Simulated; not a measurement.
# How long does CCSD(T) take for C2H4SSi?

C2H4SSi has 8 atoms, and is taken here as neutral and with spin multiplicity 1. A run at the CCSD(T)/def2-TZVPP level (202 basis functions) needed 66 s, on 2 threads of an Arm Neoverse V1.

Neighbour distances include: Si–S 2.13 Å, Si–C 1.89 Å, C–C 1.34 Å, S–H 1.34 Å. Single points, run with an electronic-structure code. Settings: def2-TZVPP (202 functions). Each one ran with 2 threads of an Arm Neoverse V1.

| Method | Energy (hartree) | Correlation energy (hartree) | HOMO–LUMO gap (eV) | Wall time | Notes |
| --- | --- | --- | --- | --- | --- |
| PBE-D4 | −765.90311 | – | – | 2.3 s |  |
| r²SCAN-D4 | −766.21696 | – | – | 5.0 s |  |
| B3LYP-D4 | −766.37610 | – | – | 3.0 s |  |
| PBE0-D4 | −765.96726 | – | 4.18 | 3.4 s |  |
| ωB97M-V | −766.24304 | – | – | 10 s |  |
| CCSD(T) | −765.22631 | −0.67885 | – | 66 s | 12 frozen orbitals |

On like hardware and at like settings, r²SCAN-D4 took about 2.1 times as long as PBE-D4, ωB97M-V about 4.3 times and CCSD(T) about 28 times.

The CCSD(T) run was launched with `dft run in.yaml --threads 2 --pin off --events-out ev --progress --plain --max-ram 4352MiB`.

Times are wall-clock times, each measured once on a host shared with other jobs, which makes it rough. The program was a development build of December 2026, and later builds may differ in speed. Unless noted, its times include a search for a lower state from other starts. Results belong to these settings; their convergence is not shown here.
